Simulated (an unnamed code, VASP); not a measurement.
The cost of calculations on Mg12O11

The system is a supercell of composition Mg12O11. A run at the HSE06 level (23 atoms, 1×1×1 shifted k mesh) finished in 8.7 min in VASP, with 1 MPI rank on an Intel Xeon Platinum 8259CL (Cascade Lake).

Cell: 23 atoms, edges of 5.960, 5.960 and 8.940 Å, angles of 60°, 9.76 Å³ per atom. Single points with forces and stress, run with VASP 6.6.1. Settings: a 1×1×1 shifted k mesh; no spin polarisation; symmetry off. Each run used 1 MPI rank on an Intel Xeon Platinum 8259CL (Cascade Lake).

Method  Basis                Pressure (GPa)  Largest force (eV/Å)  Wall time  Notes
PBEsol  PAW (Mg, O), 520 eV  1.9             0.011                 2.2 min    also fields on a grid
r²SCAN  PAW (Mg, O), 580 eV  −0.1            0.035                 9.7 min
HSE06   PAW (Mg, O), 520 eV  0.3             0.032                 8.7 min    PRECFOCK = Fast; also fields on a grid

At the same numerical settings on the same kind of machine, HSE06 took about 3.9 times as long as PBEsol. No ratio to PBEsol is drawn for r²SCAN, since the runs differ in settings. The times of r²SCAN and HSE06 include a first step with PBE, which took 1.7 min and 1.7 min.

The cell is the same as above. Single points with forces, populations and analysis of states, run with the unnamed code. Settings: a 1×1×1 shifted k mesh; no spin polarisation; symmetry off.

Method  Basis        Gap (eV)  Largest force (eV/Å)  Hardware
r²SCAN  PAW, 500 eV  4.54      0.036                 4 threads, AMD EPYC 7R13 (Zen 3)
HSE06   PAW, 420 eV  5.19      0.030                 1 × NVIDIA H100 + 4 threads, AMD EPYC 7R13 (Zen 3)

At one k point in this cell, the results of HSE06 may be off.

Each step of the HSE06 (VASP) run was launched with:
    mpirun -np 1 vasp_std > vasp.out

Times are wall-clock times, each measured once on a host shared with other jobs, which makes it rough. The unnamed code was a development build of December 2026. Gaps lie between the cell's highest filled and lowest empty level on the k mesh. The 1×1×1 mesh is coarse, and a denser one would cost more. The results hold for the settings shown, and need not be converged.
